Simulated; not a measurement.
# What r²SCAN and CCSD(T) cost for CH2BrF3Si

CH2BrF3Si (SMILES FC[Si](F)(F)Br) has 8 atoms, and is taken here as neutral and with spin multiplicity 1. A run at the CCSD(T)/def2-SVP level (116 basis functions) needed 23 s, on 2 threads of an Intel Xeon Platinum 8488C (Sapphire Rapids). Every run below took under a minute.

Neighbour distances include: Si–Br 2.18 Å, Si–F 1.61 Å, Si–C 1.87 Å, C–F 1.37 Å. Single points, computed with an electronic-structure code. Each one ran with 2 threads of an Intel Xeon Platinum 8488C (Sapphire Rapids).
- PBE0 (def2-SVPD, 170 functions; also forces): 8.4 s; energy −3201.26876 hartree, HOMO–LUMO gap 8.89 eV, dipole 1.67 D
- MP2 (def2-TZVPP, 242 functions; 18 frozen orbitals): 10 s; energy −3200.34730 hartree, correlation energy −1.30000 hartree
- CCSD(T) (def2-SVP, 116 functions; 18 frozen orbitals): 23 s; energy −3199.23631 hartree, correlation energy −1.05042 hartree

No ratio to PBE0/def2-SVPD is drawn for MP2/def2-TZVPP or CCSD(T)/def2-SVP, since the runs differ in settings.

Another geometry was used too. Neighbour distances include: Si–Br 2.17 Å, Si–F 1.58 to 1.59 Å, Si–C 1.90 Å, C–F 1.37 Å. Single point, computed with an electronic-structure code. Settings: def2-SVP (116 functions); no search from other starts. r²SCAN-D4 took 1.9 s on 2 threads of an Intel Xeon Platinum 8488C (Sapphire Rapids). Result: energy −3201.80044 hartree, HOMO–LUMO gap 7.82 eV.

The CCSD(T)/def2-SVP run was launched with `dft run input.yaml --threads 2 --pin off --max-ram 4350MiB --events-out events.jsonl --progress --plain --runs-dir runs`.

Each time is the wall time of a single run on a shared host, where other jobs can slow it. The times of the program are those of a development build of December 2026. Unless noted, its times include a search for a lower state from other starts. The results hold for the settings shown, and need not be converged.
